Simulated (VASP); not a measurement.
# Timings for Cu3BrCl2: PBEsol and HSE06

The system is an interface cell of composition Cu3BrCl2. A run at the HSE06 level (6 atoms, 4×4×2 k mesh) needed 48 min in VASP, with 1 MPI rank on an AMD EPYC (Zen 5).

Cell: 6 atoms, edges of 3.949, 3.949 and 8.986 Å, angles of 90°, 90° and 120°. Single points with forces and stress, run with VASP 6.6.1. Settings: plane waves to 520 eV with PAW (Br, Cl, Cu); no spin polarisation.

| Method | k mesh | Gap (eV) | Largest force (eV/Å) | Wall time | Hardware |
| --- | --- | --- | --- | --- | --- |
| PBEsol | 6×6×3 | 0.37 | 0.019 | 90 s | 1 MPI rank, Intel Xeon Platinum 8375C (Ice Lake) |
| HSE06 | 4×4×2 | 2.19 | 0.081 | 48 min | 1 MPI rank, AMD EPYC (Zen 5) |

No ratio is drawn from the two times, since the runs differ in hardware and settings. The time of HSE06 includes a first step with PBE, which took 35 s. A busy host probably lengthened the run of PBEsol.

Each step of the HSE06 run was launched with `mpirun -np 1 vasp_std > vasp.out`.

Each time is the wall time of a single run on a host shared with other jobs, which makes it rough. Gaps lie between the cell's highest filled and lowest empty level on the k mesh. Results belong to these settings; their convergence is not shown here.
